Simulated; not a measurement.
# C4H9BrSi at 3 levels of theory: results, times and hardware

C4H9BrSi (SMILES C=C[Si](C)(C)Br) has 15 atoms, and is taken here as neutral and with spin multiplicity 1. A run at the CCSD(T)/def2-SVP level (151 basis functions) finished in 58 s, on 2 threads of an Arm Neoverse V2. Every run below took under a minute.

Neighbour distances: Si–Br 2.26 Å, Si–C 1.87 Å, C–C 1.34 Å, C–H 1.10 Å. Single points, computed with an electronic-structure code. Each one ran with 2 threads of an Arm Neoverse V2.
- MP2 (def2-TZVPP, 340 functions; 18 frozen orbitals): 16 s; energy −3019.27316 hartree, correlation energy −1.07608 hartree
- CCSD(T) (def2-SVP, 151 functions; 18 frozen orbitals): 58 s; energy −3018.57758 hartree, correlation energy −0.97460 hartree

No ratio is drawn from the two times, since the runs differ in settings.

Another geometry was used too. Neighbour distances: Si–Br 2.26 Å, Si–C 1.89 to 1.90 Å, C–C 1.32 Å, C–H 1.08 to 1.09 Å. Single point, run with an electronic-structure code. Settings: def2-SVP (151 functions); no search from other starts. r²SCAN-D4 took 3.3 s on 2 threads of an Arm Neoverse V2. Result: energy −3020.89391 hartree, HOMO–LUMO gap 5.27 eV.

The CCSD(T)/def2-SVP run was launched with `dft run input.yaml --threads 2 --pin off --max-ram 5220MiB --events-out events.jsonl --progress --plain --runs-dir runs`.

Each time is the wall time of a single run on a shared host, where other jobs can slow it. The times of the program are those of a development build of December 2026. Unless noted, its times include a search for a lower state from other starts. The results hold for the settings shown, and need not be converged.
